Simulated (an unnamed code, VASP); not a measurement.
# What r²SCAN cost for RhIn2P3

The system is a crystal of composition RhIn2P3. A relaxation of cell and atoms at the r²SCAN+rVV10 level (6 atoms, 8×8×8 k mesh) needed 5.2 min in the unnamed code, on 2 threads of an AMD EPYC 7R13 (Zen 3).

Starting cell: 6 atoms, space group Imm2, edges of 7.197 Å, angles of 146.5°, 147.7° and 47.3°, 18.28 Å³ per atom. Relaxation of cell and atoms, computed with the unnamed code. Further output: fields on a grid. Settings: plane waves to 500 eV with PAW; an 8×8×8 k mesh; no spin polarisation. r²SCAN+rVV10 took 5.2 min on 2 threads of an AMD EPYC 7R13 (Zen 3). Result: relaxed volume 18.41 Å³/atom, no gap.

The cell is the same as at the start above. Single point with forces and stress, computed with VASP 6.6.1. Settings: plane waves to 500 eV with PAW (In_d, P, Rh_pv); a 6×6×6 k mesh; no spin polarisation; PBEsol. Result: no gap, pressure 0.1 GPa, largest force 0.022 eV/Å.

The r²SCAN+rVV10 run was launched with `dft run input.yaml --threads 2 --pin off --max-ram 29491MiB --backend cpu --events-out ev --progress --plain --runs-dir out`.

Times are wall-clock times, each measured once on a host shared with other jobs, which makes it rough. The times of the unnamed code are those of a development build of December 2026. The results hold for the settings shown, and need not be converged.
